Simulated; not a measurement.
# CH3FOSn at 11 levels of theory: results, times and hardware

CH3FOSn has 7 atoms, and is taken here as neutral and with spin multiplicity 1. A run at the CCSD(T)/def2-TZVPP level (185 basis functions) needed 2.0 min, on 2 threads of an Arm Neoverse V1. Every run below took under five minutes.

Neighbour distances include: Sn–O 2.51 Å, C–F 1.31 Å, C–O 1.19 Å, Sn–H 1.77 Å. Single points, run with an electronic-structure code. Settings: core potential. Each run used 2 threads of an Arm Neoverse V1.

| Method | Basis | Energy (hartree) | Correlation energy (hartree) | HOMO–LUMO gap (eV) | Dipole (D) | Wall time | Notes |
| --- | --- | --- | --- | --- | --- | --- | --- |
| LDA | def2-TZVPP (185 functions) | −427.45711 | – | 1.79 | – | 1.3 s |  |
| revPBE-D4 | def2-TZVPP (185 functions) | −429.33028 | – | 1.97 | – | 2.2 s |  |
| B97M-V | def2-TZVPP (185 functions) | −429.27824 | – | 2.41 | – | 12 s |  |
| r²SCAN-D4 | def2-TZVPP (185 functions) | −429.31401 | – | 2.37 | 3.51 | 5.5 s | also forces |
| HSE06-D4 | def2-TZVPP (185 functions) | −429.10701 | – | 3.30 | – | 3.0 s |  |
| PBE0-D4 | def2-TZVPP (185 functions) | −429.11838 | – | 4.08 | – | 3.0 s |  |
| r²SCANh-D4 | def2-TZVPP (185 functions) | −429.28839 | – | 3.18 | – | 4.9 s |  |
| B2PLYP | def2-TZVPP (185 functions) | −428.99078 | – | – | – | 6.0 s | 7 frozen orbitals |
| MP2 | def2-QZVPP (343 functions) | −428.56084 | −1.22186 | – | – | 18 s | 7 frozen orbitals |
| RPA@PBE | def2-TZVPP (185 functions) | −428.71224 | −1.44668 | – | – | 6.0 s | 7 frozen orbitals |
| CCSD(T) | def2-TZVPP (185 functions) | −428.32784 | −1.00022 | – | – | 2.0 min | 7 frozen orbitals |

On like hardware and at like settings, B2PLYP/def2-TZVPP took about 4.6 times as long as LDA/def2-TZVPP, RPA@PBE/def2-TZVPP about 4.6 times and CCSD(T)/def2-TZVPP about 93 times. No ratio to LDA/def2-TZVPP is drawn for r²SCAN-D4/def2-TZVPP or MP2/def2-QZVPP, since the runs differ in settings.

The CCSD(T)/def2-TZVPP run was launched with `dft run in.yaml --threads 2 --pin off --events-out ev --progress --plain --max-ram 4352MiB`.

Times are wall-clock times, each measured once on a shared host, where other jobs can slow it. The program was a development build of December 2026, and later builds may differ in speed. Unless noted, its times include a search for a lower state from other starts. Results belong to these settings; their convergence is not shown here.
